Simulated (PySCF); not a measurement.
# C8H16NP at 2 levels of theory: results, times and hardware

C8H16NP (SMILES CN=P12CCCC1CCC2) has 26 atoms, and is taken here as neutral and with spin multiplicity 1. An NMR calculation at the PBE0/pcSseg-1 level (257 basis functions) needed 68 s in PySCF, on 1 thread of an Arm Neoverse V2.

Neighbour distances include: P–N 1.57 Å, C–P 1.83 to 1.88 Å, C–N 1.43 Å, C–C 1.53 Å. NMR calculations, computed with PySCF 2.14.0 (with in-house routines). Settings: pcSseg-1 (257 functions); density fitting. Hardware for each run: 1 thread of an Arm Neoverse V2.
- KT3: 85 s; mean C shielding 151.3 ppm, mean H shielding 29.48 ppm, HOMO–LUMO gap 4.54 eV
- PBE0 (continuum solvent, water): 68 s; mean C shielding 154.3 ppm, mean H shielding 29.40 ppm, HOMO–LUMO gap 7.05 eV

No cost ratio is given, since the runs differ in settings.

Times are wall-clock times, each measured once on a shared host, where other jobs can slow it. Results belong to these settings; their convergence is not shown here.
